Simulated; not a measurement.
How long does r²SCAN take for Cs2KAsI6?

The system is a crystal of composition Cs2KAsI6. A relaxation of cell and atoms at the r²SCAN level (10 atoms, 4×4×4 k mesh) took 3.3 min, on 2 threads of an Arm Neoverse V1.

Starting cell: 10 atoms, space group Fm-3m, edges of 8.886 Å, angles of 60°, 49.61 Å³ per atom. Relaxations of cell and atoms, computed with an electronic-structure code. Settings: a 4×4×4 k mesh; no spin polarisation.

Method  Basis        Relaxed volume (Å³/atom)  Gap (eV)  Wall time  Hardware                    Notes
PBE     PAW, 420 eV  49.54                     2.03      76 s       1 thread, Arm Neoverse V1
r²SCAN  PAW, 500 eV  47.50                     2.38      3.3 min    2 threads, Arm Neoverse V1  also fields on a grid

No ratio is drawn from the two times, since the runs differ in hardware and settings.

The r²SCAN run was launched with:
    dft run input.yaml --threads 2 --pin off --max-ram 5120MiB --backend cpu --events-out ev --progress --plain --runs-dir out

Times are wall-clock times, each measured once on a host shared with other jobs, which makes it rough. The program was a development build of December 2026, and later builds may differ in speed. Gaps are read on the k mesh, which can miss the band edges. The results hold for the settings shown, and need not be converged.
